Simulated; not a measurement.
# What ωB97M-V and B2PLYP cost for C2H6GaO2

C2H6GaO2 (SMILES C[O][Ga][O]C) has 11 atoms, and is taken here as neutral and with spin multiplicity 4, which need not be its ground state. A run at the B2PLYP/def2-TZVPP level (256 basis functions) needed 3.4 min, on 2 threads of an AMD EPYC 7R13 (Zen 3). Every run below took under five minutes.

Neighbour distances: Ga–O 1.79 to 1.80 Å, C–O 1.40 to 1.41 Å, C–H 1.09 to 1.10 Å. Single points, run with an electronic-structure code. Settings: unrestricted. Each one ran with 2 threads of an AMD EPYC 7R13 (Zen 3).

| Method | Basis | Energy (hartree) | Dipole (D) | Wall time | Notes |
| --- | --- | --- | --- | --- | --- |
| ωB97 | ANO-RCC-VTZP (247 functions) | −2174.31607 | 4.73 | 96 s | also forces |
| ωB97M-V | cc-pVTZ (247 functions) | −2154.83771 | – | 3.2 min |  |
| B2PLYP | def2-TZVPP (256 functions) | −2154.47343 | – | 3.4 min | 13 frozen orbitals; also forces |

No ratio to ωB97/ANO-RCC-VTZP is drawn for B2PLYP/def2-TZVPP, since the runs differ in settings.

The B2PLYP/def2-TZVPP run was launched with `dft run in.yaml --threads 2 --pin off --events-out ev --progress --plain --max-ram 31744MiB --backend cpu`.

Times are wall-clock times, each measured once on a shared host, where other jobs can slow it. The times of the program are those of a development build of December 2026. Unless noted, its times include a search for a lower state from other starts. Results belong to these settings; their convergence is not shown here.
